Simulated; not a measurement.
The cost of calculations on C2H2FSe

C2H2FSe (SMILES C=C(F)[Se-]) has 6 atoms, and is taken here with a charge of −1 and with spin multiplicity 1. A run at the CCSD(T)/def2-SVPD level (120 basis functions) took 9.3 s, on 2 threads of an Arm Neoverse V1.

Neighbour distances: C–Se 1.86 Å, C–F 1.38 Å, C–C 1.35 Å, C–H 1.09 Å. Single points, computed with an electronic-structure code. Each run used 2 threads of an Arm Neoverse V1.

Method   Basis                        Energy (hartree)  Correlation energy (hartree)  HOMO–LUMO gap (eV)  Wall time  Notes
PBE0     def2-TZVPD (189 functions)   −2578.44325       –                             4.30                5.4 s      also forces
MP2      def2-TZVPPD (205 functions)  −2577.11614       −0.85384                      –                   5.1 s      12 frozen orbitals
CCSD(T)  def2-SVPD (120 functions)    −2576.52489       −0.76137                      –                   9.3 s      12 frozen orbitals

No ratio to PBE0/def2-TZVPD is drawn for MP2/def2-TZVPPD or CCSD(T)/def2-SVPD, since the runs differ in settings.

Another geometry was used too. Neighbour distances: C–Se 1.86 Å, C–F 1.36 Å, C–C 1.33 Å, C–H 1.07 to 1.08 Å. Single point, run with an electronic-structure code. Settings: def2-SVPD (120 functions); no search from other starts. r²SCAN-D4 took 2.2 s on 2 threads of an Arm Neoverse V1. Result: energy −2578.33241 hartree.

The CCSD(T)/def2-SVPD run was launched with:
    dft run input.yaml --threads 2 --pin off --max-ram 4350MiB --events-out events.jsonl --progress --plain --runs-dir runs

Each time is the wall time of a single run on a shared host, where other jobs can slow it. The times of the program are those of a development build of December 2026. Unless noted, its times include a search for a lower state from other starts. The results hold for the settings shown, and need not be converged.
